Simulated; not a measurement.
# What PBE and CCSD(T) cost for B2H3OCl

B2H3OCl has 7 atoms, and is taken here as neutral and with spin multiplicity 1. A run at the CCSD(T)/def2-TZVPP level (177 basis functions) needed 47 s, on 2 threads of an Arm Neoverse V1. Every run below took under a minute.

Neighbour distances include: B–Cl 1.79 Å, B–O 1.34 Å, B–B 1.67 Å, O–H 0.96 Å. Single points, run with an electronic-structure code. Settings: def2-TZVPP (177 functions). Each one ran with 2 threads of an Arm Neoverse V1.

| Method | Energy (hartree) | Correlation energy (hartree) | HOMO–LUMO gap (eV) | Wall time | Notes |
| --- | --- | --- | --- | --- | --- |
| PBE-D4 | −586.69462 | – | – | 2.1 s |  |
| r²SCAN-D4 | −586.94558 | – | – | 4.6 s |  |
| B3LYP-D4 | −587.08387 | – | – | 2.9 s |  |
| PBE0-D4 | −586.74584 | – | 6.56 | 2.9 s |  |
| ωB97M-V | −586.97557 | – | – | 9.0 s |  |
| CCSD(T) | −586.29289 | −0.68357 | – | 47 s | 8 frozen orbitals |

On like hardware and at like settings, r²SCAN-D4 took about 2.2 times as long as PBE-D4, ωB97M-V about 4.4 times and CCSD(T) about 23 times.

The CCSD(T) run was launched with `dft run in.yaml --threads 2 --pin off --events-out ev --progress --plain --max-ram 4352MiB`.

Times are wall-clock times, each measured once on a shared host, where other jobs can slow it. The times of the program are those of a development build of December 2026. Unless noted, its times include a search for a lower state from other starts. The results hold for the settings shown, and need not be converged.
